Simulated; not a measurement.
# What PBE and MP2 cost for As4

As4 has 4 atoms, and is taken here with a charge of −1 and with spin multiplicity 2. A run at the MP2/def2-TZVPD level (216 basis functions) finished in 20 s, on 4 threads of an Arm Neoverse V2, building on an earlier run. Every run below took under a minute.

Neighbour distances: As–As 2.34 to 2.47 Å. Single points, computed with an electronic-structure code. Settings: def2-TZVPD (216 functions); unrestricted; no search from other starts; started from an earlier run. Each run used 4 threads of an Arm Neoverse V2.

| Method | Energy (hartree) | Correlation energy (hartree) | Wall time | Notes |
| --- | --- | --- | --- | --- |
| PBE-D4 | −8942.31465 | – | 7.5 s | also forces |
| r²SCAN-D4 | −8943.60184 | – | 40 s |  |
| B3LYP-D4 | −8943.80565 | – | 18 s |  |
| HSE06-D4 | −8942.56276 | – | 23 s |  |
| PBE0-D4 | −8942.55392 | – | 33 s |  |
| MP2 | −8937.90710 | −1.00898 | 20 s | 36 frozen orbitals |

No ratio to PBE-D4 is drawn for the higher levels, since the runs differ in settings. ⟨S²⟩ of the unrestricted determinant reaches 1.34, against 0.75 for a pure spin state.

The MP2 run was launched with `dft run in.yaml --threads 4 --pin off --events-out ev --progress --plain --max-ram 4787MiB`.

Each time is the wall time of a single run on a shared host, where other jobs can slow it. The program was a development build of December 2026, and later builds may differ in speed. The results hold for the settings shown, and need not be converged.
